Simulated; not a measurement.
# How long does CCSD(T) take for C2AlO?

C2AlO (SMILES [C-]#[C][Al+][O-]) has 4 atoms, and is taken here with a charge of −1 and with spin multiplicity 1. A run at the CCSD(T)/def2-TZVPPD level (162 basis functions) finished in 27 s, on 2 threads of an AMD EPYC (Zen 3).

Neighbour distances: Al–O 1.64 Å, Al–C 1.83 Å, C–C 1.27 Å. Single points, run with an electronic-structure code. Each one ran with 2 threads of an AMD EPYC (Zen 3).

| Method | Basis | Energy (hartree) | Correlation energy (hartree) | HOMO–LUMO gap (eV) | Wall time | Notes |
| --- | --- | --- | --- | --- | --- | --- |
| PBE0 | def2-TZVPD (157 functions) | −393.60529 | – | 5.16 | 6.6 s | also forces |
| CCSD(T) | def2-TZVPPD (162 functions) | −393.17682 | −0.65120 | – | 27 s | 8 frozen orbitals |

No cost ratio is given, since the runs differ in settings.

Another geometry was used too. Neighbour distances: Al–O 1.59 Å, Al–C 1.91 Å, C–C 1.24 Å. Single point, computed with an electronic-structure code. Settings: def2-SVPD (87 functions); no search from other starts. r²SCAN-D4 took 4.5 s on 2 threads of an AMD EPYC (Zen 3). Result: energy −393.53253 hartree.

The CCSD(T)/def2-TZVPPD run was launched with `dft run input.yaml --threads 2 --pin off --max-ram 4350MiB --events-out events.jsonl --progress --plain --runs-dir runs`.

Times are wall-clock times, each measured once on a host shared with other jobs, which makes it rough. The program was a development build of December 2026, and later builds may differ in speed. Unless noted, its times include a search for a lower state from other starts. The results hold for the settings shown, and need not be converged.
